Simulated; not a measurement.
# The cost of calculations on B9

B9 has 9 atoms, and is taken here with a charge of +1 and with spin multiplicity 3, which need not be its ground state. A run at the PBE0-D4/def2-TZVP level (279 basis functions) took 11 s, on 4 threads of an Arm Neoverse V2. Every run below took under a minute.

Neighbour distances: B–B 1.53 to 1.98 Å. Single points, computed with an electronic-structure code. Settings: def2-TZVP (279 functions); unrestricted; no search from other starts. Hardware for each run: 4 threads of an Arm Neoverse V2.
- PBE-D4 (started from an earlier run): 6.5 s; energy −222.79303 hartree
- r²SCAN-D4 (started from an earlier run): 14 s; energy −222.99287 hartree
- PBE0-D4: 11 s; energy −222.82098 hartree

No ratio to PBE-D4 is drawn for r²SCAN-D4 or PBE0-D4, because of different settings or a start from an earlier run.

The PBE0-D4 run was launched with `dft run in.yaml --threads 4 --pin off --events-out ev --progress --plain --max-ram 4787MiB`.

Each time is the wall time of a single run on a host shared with other jobs, which makes it rough. The program was a development build of December 2026, and later builds may differ in speed. The results hold for the settings shown, and need not be converged.
